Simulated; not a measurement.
# GeSiHO at 12 levels of theory: results, times and hardware

GeSiHO has 4 atoms, and is taken here as neutral and with spin multiplicity 6, which need not be its ground state. A run at the CCSDT(Q)/cc-pVDZ level (64 basis functions) finished in 58 s, on 1 thread of an Arm Neoverse V2. Every run below took under a minute.

Neighbour distances: Ge–Si 2.40 Å, Si–O 1.65 Å, O–H 0.96 Å. Single points, computed with an electronic-structure code. Settings: cc-pVDZ (64 functions). Hardware for each run: 1 thread of an Arm Neoverse V2.

| Method | Energy (hartree) | Correlation energy (hartree) | Dipole (D) | Wall time | Notes |
| --- | --- | --- | --- | --- | --- |
| LDA | −2437.21647 | – | – | 2.2 s | unrestricted |
| PBE | −2441.54932 | – | – | 4.5 s | unrestricted |
| r²SCAN | −2442.02562 | – | 2.10 | 6.0 s | unrestricted; also forces |
| HF | −2439.58843 | – | – | 1.1 s | unrestricted |
| B3LYP | −2442.14140 | – | – | 2.7 s | unrestricted |
| PBE0 | −2441.63146 | – | 2.12 | 3.2 s | unrestricted; also forces |
| ωB97X-V | −2441.79931 | – | – | 11 s | unrestricted |
| B2PLYP | −2441.47954 | – | – | 3.2 s | 20 frozen orbitals; unrestricted |
| RPA@PBE | −2440.02979 | −0.48534 | – | 6.5 s | 20 frozen orbitals; unrestricted |
| MRCISD+Q(13,11) | −2439.89755 | – | – | 17 s | frozen core; restricted open-shell |
| CCSD(T) | −2439.90161 | −0.31318 | – | 9.5 s | 20 frozen orbitals; unrestricted; also forces |
| CCSDT(Q) | −2439.90361 | −0.31518 | – | 58 s | 20 frozen orbitals; unrestricted |

No ratio to PBE is drawn for the higher levels, because of different settings or searches for a lower state. CCSDT(Q) lies 2.00 millihartree below CCSD(T).

The CCSDT(Q) run was launched with `dft run in.yaml --threads 1 --pin off --events-out ev --progress --plain --max-ram 2393MiB`.

Each time is the wall time of a single run on a shared host, where other jobs can slow it. The program was a development build of December 2026, and later builds may differ in speed. Unless noted, its times include a search for a lower state from other starts. The results hold for the settings shown, and need not be converged.
